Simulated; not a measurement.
# Timings for La2Te3: PBE and r²SCAN

The system is a crystal of composition La2Te3. A run at the r²SCAN level (5 atoms, 8×8×4 k mesh) finished in 34 s, on 1 thread of an Intel Xeon 6975P-C (Granite Rapids). Every run below took under a minute.

Cell: 5 atoms, space group P-4m2, edges of 4.470, 4.470 and 9.056 Å, angles of 90°, 36.19 Å³ per atom. Single points, computed with an electronic-structure code. Settings: an 8×8×4 k mesh; no spin polarisation. Hardware for each run: 1 thread of an Intel Xeon 6975P-C (Granite Rapids).

| Method | Basis | Gap (eV) | Pressure (GPa) | Largest force (eV/Å) | Wall time | Notes |
| --- | --- | --- | --- | --- | --- | --- |
| PBE | PAW, 420 eV | 0.17 | – | – | 45 s | started from an earlier run; also bands on a path |
| r²SCAN | PAW, 500 eV | 0.41 | 0.2 | 0.020 | 34 s | also forces and stress |

No cost ratio is given, since the runs differ in settings.

The r²SCAN run was launched with `dft run input.yaml --threads 1 --pin off --max-ram 2560MiB --backend cpu --events-out ev --progress --plain --runs-dir out`.

Each time is the wall time of a single run on a shared host, where other jobs can slow it. The program was a development build of December 2026, and later builds may differ in speed. Gaps are read on the k mesh, which can miss the band edges. The results hold for the settings shown, and need not be converged.
